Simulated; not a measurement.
C4H8GeSSi at 2 levels of theory: results, times and hardware

C4H8GeSSi (SMILES SC1=C[C]([GeH3])=C[SiH2]1) has 15 atoms, and is taken here as neutral and with spin multiplicity 1. A run at the r²SCAN-D4/def2-SVP level (164 basis functions) finished in 12 s, on 2 threads of an AMD EPYC (Zen 3). Every run below took under a minute.

Neighbour distances include: Ge–C 1.95 Å, C–S 1.75 Å, Si–C 1.88 to 1.90 Å, C–C 1.34 to 1.45 Å. Single points, run with an electronic-structure code. Hardware for each run: 2 threads of an AMD EPYC (Zen 3).

Method     Basis                     Energy (hartree)  HOMO–LUMO gap (eV)  Wall time  Notes
r²SCAN-D4  def2-SVP (164 functions)  −2921.13386       2.80                12 s       no search from other starts
HF         STO-3G (64 functions)     −2884.78989       –                   2.8 s

No ratio is drawn from the two times, since the runs differ in settings.

The r²SCAN-D4/def2-SVP run was launched with:
    dft run input.yaml --threads 2 --pin off --max-ram 5220MiB --events-out events.jsonl --progress --plain --runs-dir runs

Times are wall-clock times, each measured once on a shared host, where other jobs can slow it. The program was a development build of December 2026, and later builds may differ in speed. Unless noted, its times include a search for a lower state from other starts. Results belong to these settings; their convergence is not shown here.
